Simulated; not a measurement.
# How long does r²SCAN take for LuAg2?

The system is a crystal of composition LuAg2. A relaxation of cell and atoms at the r²SCAN level (3 atoms, 18×18×18 k mesh) took 3.4 min, on 4 threads of an Arm Neoverse V1. Every run below took under ten minutes.

Starting cell: 3 atoms, space group I4/mmm, edges of 5.274 Å, angles of 139.1°, 139.1° and 59.2°, 20.75 Å³ per atom. Relaxations of cell and atoms, run with an electronic-structure code. Settings: an 18×18×18 k mesh; no spin polarisation.

| Method | Basis | Relaxed volume (Å³/atom) | Gap (eV) | Wall time | Hardware |
| --- | --- | --- | --- | --- | --- |
| PBE | PAW, 420 eV | 20.68 | none | 9.6 min | 1 thread, Intel Xeon at 2.5 GHz (Skylake/Cascade Lake) |
| r²SCAN | PAW, 500 eV | 20.07 | none | 3.4 min | 4 threads, Arm Neoverse V1 |

No ratio is drawn from the two times, since the runs differ in hardware and settings.

The r²SCAN run was launched with `dft run input.yaml --threads 4 --pin off --max-ram 8192MiB --backend cpu --events-out ev --progress --plain --runs-dir out`.

Times are wall-clock times, each measured once on a shared host, where other jobs can slow it. The times of the program are those of a development build of December 2026. The results hold for the settings shown, and need not be converged.
